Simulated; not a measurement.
# C26H12F6O6: results and run times by method

C26H12F6O6 has 50 atoms, and is taken here with a charge of +1 and with spin multiplicity 2. A run at the PBE0-D4/def2-SVP level (592 basis functions) took 15 s, on one NVIDIA H100 GPU and 2 threads of an AMD EPYC 7R13 (Zen 3). Every run below took under a minute.

Neighbour distances: C–F 1.34 Å, C–O 1.36 Å, C–C 1.37 to 1.49 Å, C–H 1.09 Å. Single points, computed with an electronic-structure code. Settings: def2-SVP (592 functions); unrestricted; no search from other starts; density fitting. Hardware for each run: one NVIDIA H100 GPU and 2 threads of an AMD EPYC 7R13 (Zen 3).

| Method | Energy (hartree) | Wall time | Notes |
| --- | --- | --- | --- |
| PBE-D4 | −2044.47215 | 13 s | started from an earlier run |
| PBE0-D4 | −2044.48152 | 15 s |  |

No cost ratio is given, since the runs differ in settings. A busy host probably lengthened the run of PBE0-D4.

The PBE0-D4 run was launched with `dft run in.yaml --threads 2 --pin off --events-out ev --progress --plain --max-ram 32768MiB --backend cuda --devices 0, --max-vram 18GiB`.

Times are wall-clock times, each measured once on a host shared with other jobs, which makes it rough. Other jobs may have used the GPU too. The program was a development build of December 2026, and later builds may differ in speed. Results belong to these settings; their convergence is not shown here.
